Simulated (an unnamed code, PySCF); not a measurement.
# C3H5FO2 at 8 levels of theory: results, times and hardware

C3H5FO2 (SMILES COC1OC1F) has 11 atoms, and is taken here as neutral and with spin multiplicity 1.

Neighbour distances: C–F 1.34 Å, C–O 1.35 to 1.43 Å, C–C 1.45 Å, C–H 1.10 to 1.11 Å. NMR calculations, run with PySCF 2.14.0 (with in-house routines). Settings: pcSseg-2 (286 functions); density fitting. Hardware for each run: 1 thread of an Arm Neoverse N1.

| Method | Mean C shielding (ppm) | Mean H shielding (ppm) | HOMO–LUMO gap (eV) | Wall time |
| --- | --- | --- | --- | --- |
| BLYP | 94.2 | 27.37 | 6.80 | 66 s |
| PBE | 99.1 | 27.22 | 6.92 | 70 s |
| B3LYP | 100.7 | 27.46 | 8.63 | 55 s |
| PBE0 | 106.7 | 27.38 | 9.19 | 49 s |
| WP04 | 92.3 | 27.75 | 9.07 | 52 s |

With matching settings and hardware, PBE0 took about 0.71 times as long as PBE. A ratio under one can come from fewer iterations or a quieter host.

Another geometry was used too. Neighbour distances: C–F 1.35 Å, C–O 1.36 to 1.45 Å, C–C 1.46 Å, C–H 1.10 to 1.11 Å. Single points, run with the unnamed code. Hardware for each run: 2 threads of an AMD EPYC (Zen 3).

| Method | Basis | Energy (hartree) | Correlation energy (hartree) | Notes |
| --- | --- | --- | --- | --- |
| MP2 | def2-TZVPP (256 functions) | −366.98047 | −1.21319 | 6 frozen orbitals |
| CCSD(T) | def2-SVP (109 functions) | −366.34812 | −1.02172 | 6 frozen orbitals |

Another geometry was used too. Neighbour distances: C–F 1.35 Å, C–O 1.36 to 1.42 Å, C–C 1.46 Å, C–H 1.08 to 1.09 Å. Single point, run with the unnamed code. Settings: def2-SVP (109 functions); no search from other starts; r²SCAN-D4 on 2 threads of an Intel Xeon. Result: energy −367.09392 hartree.

The MP2/def2-TZVPP run was launched with `dft run input.yaml --threads 2 --pin off --max-ram 5220MiB --events-out events.jsonl --progress --plain --runs-dir runs`.

Times are wall-clock times, each measured once on a shared host, where other jobs can slow it. Results belong to these settings; their convergence is not shown here.
